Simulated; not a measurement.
# C9H20BrN: results and run times by method

C9H20BrN (SMILES CCCC[N+]1(C)CCCC1.[Br-]) has 31 atoms, and is taken here as neutral and with spin multiplicity 3, which need not be its ground state. A run at the PBE0-D4/def2-SVP level (272 basis functions) needed 70 s, on 4 threads of an Arm Neoverse V1. Every run below took under five minutes.

Neighbour distances: C–N 1.51 to 1.53 Å, C–C 1.52 to 1.56 Å, C–H 1.10 to 1.12 Å. No bond of normal length joins C9H20N and Br, which come within 2.40 Å. Single points, computed with an electronic-structure code. Settings: def2-SVP (272 functions); unrestricted; no search from other starts. Hardware for each run: 4 threads of an Arm Neoverse V1.
- PBE-D4 (started from an earlier run): 19 s; energy −2982.16138 hartree
- PBE0-D4: 70 s; energy −2982.31422 hartree

No cost ratio is given, since the runs differ in settings.

The PBE0-D4 run was launched with `dft run in.yaml --threads 4 --pin off --events-out ev --progress --plain --max-ram 6963MiB`.

Each time is the wall time of a single run on a host shared with other jobs, which makes it rough. The times of the program are those of a development build of December 2026. Results belong to these settings; their convergence is not shown here.
